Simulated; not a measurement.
Timings for CHGaP: PBE, CCSDT(Q) and more

CHGaP has 4 atoms, and is taken here as neutral and with spin multiplicity 6, which need not be its ground state. A run at the CCSDT(Q)/cc-pVDZ level (64 basis functions) finished in 84 s, on 1 thread of an Arm Neoverse V1. Every run below took under five minutes.

Neighbour distances: Ga–C 2.01 Å, C–P 1.84 Å, P–H 1.43 Å. Single points, computed with an electronic-structure code. Settings: cc-pVDZ (64 functions). Each one ran with 1 thread of an Arm Neoverse V1.

Method    Energy (hartree)  Correlation energy (hartree)  Wall time  Notes
PBE       −2304.09014       –                             13 s       unrestricted
r²SCAN    −2304.53813       –                             18 s       unrestricted
HF        −2302.20881       –                             5.0 s      unrestricted
B3LYP     −2304.65643       –                             12 s       unrestricted
PBE0      −2304.16599       –                             12 s       unrestricted
ωB97M-V   −2304.44456       –                             30 s       unrestricted
B2PLYP    −2303.99962       –                             8.5 s      20 frozen orbitals; unrestricted
MP2       −2302.42358       −0.22976                      8.0 s      15 frozen orbitals; restricted open-shell
RPA@PBE   −2302.57350       −0.41164                      20 s       20 frozen orbitals; unrestricted
CCSD(T)   −2302.45532       −0.24650                      20 s       20 frozen orbitals; unrestricted
CCSDT(Q)  −2302.45767       −0.24885                      84 s       20 frozen orbitals; unrestricted

No ratio to PBE is drawn for the higher levels, because of different settings or searches for a lower state. CCSDT(Q) lies 2.35 millihartree below CCSD(T).

The CCSDT(Q) run was launched with:
    dft run in.yaml --threads 1 --pin off --events-out ev --progress --plain --max-ram 2393MiB

Each time is the wall time of a single run on a shared host, where other jobs can slow it. The program was a development build of December 2026, and later builds may differ in speed. Unless noted, its times include a search for a lower state from other starts. The results hold for the settings shown, and need not be converged.
